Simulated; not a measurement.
# How long does r²SCAN take for AlSiH2O?

AlSiH2O (SMILES [OH][Al+][SiH]) has 5 atoms, and is taken here with a charge of +1 and with spin multiplicity 3, which need not be its ground state. A run at the r²SCAN-D4/def2-SVP level (60 basis functions) needed 0.88 s, on 2 threads of an Intel Xeon 6975P-C (Granite Rapids). Every run below took under ten seconds.

Neighbour distances: Al–Si 2.43 Å, Al–O 1.63 Å, Si–H 1.50 Å, O–H 0.96 Å. Single points, run with an electronic-structure code. Settings: unrestricted. Each run used 2 threads of an Intel Xeon 6975P-C (Granite Rapids).

| Method | Basis | Energy (hartree) | Wall time | Notes |
| --- | --- | --- | --- | --- |
| r²SCAN-D4 | def2-SVP (60 functions) | −607.71286 | 0.88 s | no search from other starts |
| HF | STO-3G (25 functions) | −599.38863 | 0.16 s |  |

No ratio is drawn from the two times, since the runs differ in settings.

The r²SCAN-D4/def2-SVP run was launched with `dft run input.yaml --threads 2 --pin off --max-ram 4350MiB --events-out events.jsonl --progress --plain --runs-dir runs`.

Times are wall-clock times, each measured once on a host shared with other jobs, which makes it rough. The program was a development build of December 2026, and later builds may differ in speed. Unless noted, its times include a search for a lower state from other starts. Results belong to these settings; their convergence is not shown here.
